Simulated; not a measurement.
# How long does r²SCAN take for Be2TeI2?

The system is a crystal of composition Be2TeI2. A run at the r²SCAN level (5 atoms, 8×8×8 k mesh) needed 16 s, on 1 thread of an AMD EPYC 9R45 (Zen 5). Every run below took under a minute.

Cell: 5 atoms, space group I-4m2, edges of 10.389 Å, angles of 157.9°, 157.9° and 31.4°, 31.66 Å³ per atom. Single points, computed with an electronic-structure code. Settings: an 8×8×8 k mesh; no spin polarisation. Each one ran with 1 thread of an AMD EPYC 9R45 (Zen 5).
- PBE (plane waves to 420 eV with PAW; started from an earlier run; also analysis of states): 16 s; gap 2.63 eV
- r²SCAN (plane waves to 500 eV with PAW; also forces and stress): 16 s; gap 3.10 eV, pressure −0.2 GPa, largest force 0.014 eV/Å

No cost ratio is given, since the runs differ in settings.

The r²SCAN run was launched with `dft run input.yaml --threads 1 --pin off --max-ram 2560MiB --backend cpu --events-out ev --progress --plain --runs-dir out`.

Each time is the wall time of a single run on a host shared with other jobs, which makes it rough. The times of the program are those of a development build of December 2026. Gaps are read on the k mesh, which can miss the band edges. Results belong to these settings; their convergence is not shown here.
